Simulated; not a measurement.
# C2H7NOSi at 11 levels of theory: results, times and hardware

C2H7NOSi (SMILES CN([SiH3])C=O) has 12 atoms, and is taken here as neutral and with spin multiplicity 1. A run at the CCSD(T)/def2-TZVPP level (264 basis functions) finished in 2.3 min, on 4 threads of an Arm Neoverse V2.

Neighbour distances include: Si–N 1.75 Å, C–O 1.21 Å, C–N 1.37 to 1.46 Å, Si–H 1.48 to 1.49 Å. Single points, run with an electronic-structure code. Hardware for each run: 4 threads of an Arm Neoverse V2.

| Method | Basis | Energy (hartree) | Correlation energy (hartree) | HOMO–LUMO gap (eV) | Dipole (D) | Wall time | Notes |
| --- | --- | --- | --- | --- | --- | --- | --- |
| LDA | def2-TZVPP (264 functions) | −497.11015 | – | 5.23 | – | 1.1 s |  |
| BLYP-D4 | def2-TZVPP (264 functions) | −499.95471 | – | 5.31 | – | 1.9 s |  |
| B97M-V | def2-TZVPP (264 functions) | −499.90126 | – | 5.98 | – | 8.0 s |  |
| r²SCAN-D4 | def2-TZVPP (264 functions) | −499.86606 | – | 5.88 | 3.12 | 4.0 s | also forces |
| HSE06-D4 | def2-TZVPP (264 functions) | −499.63080 | – | 7.02 | – | 2.6 s |  |
| PBE0-D4 | def2-TZVPP (264 functions) | −499.64897 | – | 7.80 | – | 2.2 s |  |
| ωB97X-V | def2-TZVPP (264 functions) | −499.89567 | – | 12.10 | – | 6.5 s |  |
| PBE-QIDH | def2-TZVPP (264 functions) | −499.52673 | – | – | – | 4.6 s | 9 frozen orbitals |
| MP2 | def2-QZVPP (508 functions) | −499.15608 | −0.96144 | – | – | 19 s | 9 frozen orbitals |
| RPA@PBE | def2-TZVPP (264 functions) | −499.59066 | −1.48180 | – | – | 4.5 s | 9 frozen orbitals |
| CCSD(T) | def2-TZVPP (264 functions) | −499.15111 | −0.97546 | – | – | 2.3 min | 9 frozen orbitals |

On like hardware and at like settings, PBE-QIDH/def2-TZVPP took about 4.2 times as long as LDA/def2-TZVPP, RPA@PBE/def2-TZVPP about 4.1 times and CCSD(T)/def2-TZVPP about 120 times. No ratio to LDA/def2-TZVPP is drawn for r²SCAN-D4/def2-TZVPP or MP2/def2-QZVPP, since the runs differ in settings.

The CCSD(T)/def2-TZVPP run was launched with `dft run in.yaml --threads 4 --pin off --events-out ev --progress --plain --max-ram 10444MiB`.

Times are wall-clock times, each measured once on a shared host, where other jobs can slow it. The times of the program are those of a development build of December 2026. Unless noted, its times include a search for a lower state from other starts. Results belong to these settings; their convergence is not shown here.
